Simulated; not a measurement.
# What HF and r²SCAN cost for C5H5BN2

C5H5BN2 (SMILES N#CC1=CBC=C1N) has 13 atoms, and is taken here as neutral and with spin multiplicity 1. A run at the r²SCAN-D4/def2-SVP level (137 basis functions) took 2.5 s, on 2 threads of an Arm Neoverse V2. Every run below took under ten seconds.

Neighbour distances include: C–N 1.15 to 1.34 Å, C–C 1.34 to 1.51 Å, B–C 1.51 to 1.60 Å, N–H 1.00 to 1.01 Å. Single points, run with an electronic-structure code. Hardware for each run: 2 threads of an Arm Neoverse V2.
- r²SCAN-D4 (def2-SVP, 137 functions; no search from other starts): 2.5 s; energy −327.40599 hartree, HOMO–LUMO gap 1.77 eV
- HF (STO-3G, 45 functions): 0.22 s; energy −321.69959 hartree

No ratio is drawn from the two times, since the runs differ in settings.

The r²SCAN-D4/def2-SVP run was launched with `dft run input.yaml --threads 2 --pin off --max-ram 5220MiB --events-out events.jsonl --progress --plain --runs-dir runs`.

Each time is the wall time of a single run on a host shared with other jobs, which makes it rough. The times of the program are those of a development build of December 2026. Unless noted, its times include a search for a lower state from other starts. The results hold for the settings shown, and need not be converged.
